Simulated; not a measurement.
# What PBE and CCSD(T) cost for C3H13AlO4Zr

C3H13AlO4Zr has 22 atoms, and is taken here as neutral and with spin multiplicity 1. A run at the CCSD(T)/def2-SVP level (200 basis functions) took 45 s, on 8 threads of an Intel Xeon 6975P-C (Granite Rapids). Every run below took under a minute.

Neighbour distances include: Zr–O 1.92 to 1.98 Å, Al–O 1.88 Å, Al–C 1.96 to 2.14 Å, Al–H 1.81 Å. The geometry comes from a search for a transition state. Single points, computed with an electronic-structure code. Settings: core potential. Each run used 8 threads of an Intel Xeon 6975P-C (Granite Rapids).

| Method | Basis | Energy (hartree) | Dipole (D) | Wall time | Notes |
| --- | --- | --- | --- | --- | --- |
| LDA | def2-TZVPP | −708.55202 | 3.29 | 2.7 s | also forces |
| PBE-D4 | def2-TZVPP | −712.41827 | 3.33 | 4.1 s | also forces |
| B97M-V | def2-TZVPP | −712.87885 | 3.46 | 12 s | also forces |
| r²SCAN-D4 | def2-TZVPP | −712.80466 | 3.39 | 5.5 s | also forces |
| B3LYP-D4 | def2-TZVPP | −713.10022 | 3.45 | 6.5 s | also forces |
| PBE0-D4 | def2-TZVPP | −712.42819 | 3.42 | 6.4 s | also forces |
| ωB97M-V | def2-TZVPP | −712.74770 | 3.59 | 16 s | also forces |
| B2PLYP | def2-TZVPP | −712.50766 | – | 13 s |  |
| MP2 | def2-TZVPP | −711.51979 | – | 8.1 s |  |
| CCSD(T) | def2-SVP (200 functions) | −710.58898 | – | 45 s |  |

With matching settings and hardware, r²SCAN-D4/def2-TZVPP took about 1.3 times as long as PBE-D4/def2-TZVPP, and ωB97M-V/def2-TZVPP about 3.9 times. No ratio to PBE-D4/def2-TZVPP is drawn for B2PLYP/def2-TZVPP, MP2/def2-TZVPP or CCSD(T)/def2-SVP, since the runs differ in settings.

The CCSD(T)/def2-SVP run was launched with `dft run input.yaml --threads 8 --pin off --max-ram 18432MiB --backend cpu --events-out ev --progress --plain --runs-dir out`.

Times are wall-clock times, each measured once on a shared host, where other jobs can slow it. The program was a development build of December 2026, and later builds may differ in speed. Unless noted, its times include a search for a lower state from other starts. The results hold for the settings shown, and need not be converged.
